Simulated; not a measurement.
# Timings for MgH3O: PBE and PBE0

MgH3O has 5 atoms, and is taken here with a charge of +1 and with spin multiplicity 1. A geometry optimisation at the PBE0-D4/def2-TZVP level (81 basis functions) took 3.4 s, on 2 threads of an Arm Neoverse V1. Every run below took under ten seconds.

Neighbour distances at the start: Mg–O 1.72 Å, Mg–H 2.10 Å, O–H 0.97 Å. Geometry optimisation, computed with an electronic-structure code. Settings: def2-TZVP (81 functions). PBE0-D4 took 3.4 s on 2 threads of an Arm Neoverse V1. Result: energy −276.67316 hartree.

Neighbour distances at the start: Mg–O 2.00 Å, Mg–H 1.66 to 1.72 Å, O–H 0.97 Å. Geometry optimisation, run with an electronic-structure code. Settings: def2-SVP (47 functions). PBE-D4 took 5.5 s on 2 threads of an Arm Neoverse V1. Result: energy −276.48436 hartree.

The PBE0-D4/def2-TZVP run was launched with `dft run in.yaml --threads 2 --pin off --events-out ev --progress --plain --max-ram 4352MiB`.

Each time is the wall time of a single run on a shared host, where other jobs can slow it. The times of the program are those of a development build of December 2026. Unless noted, its times include a search for a lower state from other starts. Results belong to these settings; their convergence is not shown here.
